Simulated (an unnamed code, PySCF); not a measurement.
What HCTH407 and PBE0 cost for C4H6F2O

C4H6F2O (SMILES COC=CC(F)F) has 13 atoms, and is taken here as neutral and with spin multiplicity 1. An NMR calculation at the PBE0/IGLO-II level (190 basis functions) finished in 30 s in PySCF, on 1 thread of an Intel Xeon Platinum 8488C (Sapphire Rapids).

Neighbour distances: C–F 1.36 to 1.37 Å, C–O 1.34 to 1.41 Å, C–C 1.33 to 1.49 Å, C–H 1.08 to 1.10 Å. NMR calculations, run with PySCF 2.14.0 (with in-house routines). Settings: density fitting. Each one ran with 1 thread of an Intel Xeon Platinum 8488C (Sapphire Rapids).

Method   Basis                     Mean C shielding (ppm)  Mean H shielding (ppm)  HOMO–LUMO gap (eV)  Wall time  Notes
HCTH407  MINI (41 functions)       132.6                   25.81                   5.06                6.3 s
KT2      def2-SVP (128 functions)  95.9                    26.72                   5.24                23 s       continuum solvent, water
PBE0     IGLO-II (190 functions)   80.2                    27.19                   7.37                30 s

No ratio to HCTH407/MINI is drawn for PBE0/IGLO-II, since the runs differ in settings.

Neighbour distances: C–F 1.36 to 1.37 Å, C–O 1.34 to 1.41 Å, C–C 1.33 to 1.49 Å, C–H 1.08 to 1.10 Å. Single point, computed with the unnamed code. Settings: def2-SVP (128 functions); no search from other starts. r²SCAN-D4 result: energy −430.36586 hartree.

The r²SCAN-D4/def2-SVP run was launched with:
    dft run input.yaml --threads 2 --pin off --max-ram 4350MiB --events-out events.jsonl --progress --plain --runs-dir runs

Each time is the wall time of a single run on a host shared with other jobs, which makes it rough. The unnamed code was a development build of December 2026. The results hold for the settings shown, and need not be converged.
